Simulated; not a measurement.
# Cs2Cl2 at 3 levels of theory: results, times and hardware

Cs2Cl2 has 4 atoms, and is taken here as neutral and with spin multiplicity 1. A run at the PBE0-D4/def2-TZVP level (132 basis functions) needed 1.8 s, on 4 threads of an Arm Neoverse V1, building on an earlier run. Every run below took under ten seconds.

Neighbour distances: Cs–Cl 3.34 Å. Single points, run with an electronic-structure code. Settings: def2-TZVP (132 functions); no search from other starts; core potential; started from an earlier run. Hardware for each run: 4 threads of an Arm Neoverse V1.
- PBE-D4: 1.6 s; energy −960.52243 hartree, HOMO–LUMO gap 0.96 eV
- r²SCAN-D4: 3.2 s; energy −960.84944 hartree, HOMO–LUMO gap 1.69 eV
- PBE0-D4: 1.8 s; energy −960.58349 hartree, HOMO–LUMO gap 2.48 eV

No ratio to PBE-D4 is drawn for r²SCAN-D4 or PBE0-D4, because of a start from an earlier run.

The PBE0-D4 run was launched with `dft run in.yaml --threads 4 --pin off --events-out ev --progress --plain --max-ram 3916MiB`.

Times are wall-clock times, each measured once on a shared host, where other jobs can slow it. The times of the program are those of a development build of December 2026. Results belong to these settings; their convergence is not shown here.
